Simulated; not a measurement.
# The cost of calculations on Ti2Cl

Ti2Cl has 3 atoms, and is taken here with a charge of +1 and with spin multiplicity 3, which need not be its ground state. A run at the PBE0-D4/def2-TZVP level (127 basis functions) took 32 s, on 4 threads of an Arm Neoverse V1. Every run below took under five minutes.

Neighbour distances: Ti–Ti 2.72 Å, Ti–Cl 2.25 Å. Single points, run with an electronic-structure code. Settings: def2-TZVP (127 functions); unrestricted; no search from other starts. Each run used 4 threads of an Arm Neoverse V1.

| Method | Energy (hartree) | Wall time | Notes |
| --- | --- | --- | --- |
| PBE-D4 | −2158.20566 | 9.5 s | started from an earlier run |
| r²SCAN-D4 | −2158.74197 | 1.8 min | started from an earlier run |
| PBE0-D4 | −2158.26042 | 32 s |  |

No ratio to PBE-D4 is drawn for r²SCAN-D4 or PBE0-D4, because of different settings or a start from an earlier run. ⟨S²⟩ of the unrestricted determinant reaches 3.35, against 2.00 for a pure spin state.

The PBE0-D4 run was launched with `dft run in.yaml --threads 4 --pin off --events-out ev --progress --plain --max-ram 3916MiB`.

Each time is the wall time of a single run on a host shared with other jobs, which makes it rough. The program was a development build of December 2026, and later builds may differ in speed. The results hold for the settings shown, and need not be converged.
